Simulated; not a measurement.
# How long does B2PLYP take for C4H12N2?

C4H12N2 has 18 atoms, and is taken here with a charge of +1 and with spin multiplicity 2. A run at the B2PLYP/cc-pVTZ-DK level (348 basis functions) needed 2.3 min, on 4 threads of an Arm Neoverse V1.

Neighbour distances: N–N 1.43 Å, C–N 1.39 to 1.46 Å, C–H 1.00 to 1.17 Å. The geometry need not be a minimum. Single point with forces, computed with an electronic-structure code. Settings: cc-pVTZ-DK (348 functions); unrestricted. B2PLYP (6 frozen orbitals) took 2.3 min on 4 threads of an Arm Neoverse V1. Result: energy −268.73922 hartree.

Another geometry was used too. Neighbour distances: N–N 1.37 Å, C–N 1.40 to 1.62 Å, C–H 0.88 to 1.18 Å. No bond of normal length joins C4H11N2 and H, which come within 1.35 Å. The geometry need not be a minimum. Single point with forces, computed with an electronic-structure code. Settings: STO-3G (42 functions); unrestricted. revPBE took 3.5 s on 4 threads of an Arm Neoverse V1. Result: energy −265.26781 hartree.

The B2PLYP/cc-pVTZ-DK run was launched with `dft run in.yaml --threads 4 --pin off --events-out ev --progress --plain --max-ram 11315MiB`.

Times are wall-clock times, each measured once on a host shared with other jobs, which makes it rough. The times of the program are those of a development build of December 2026. Unless noted, its times include a search for a lower state from other starts. The results hold for the settings shown, and need not be converged.
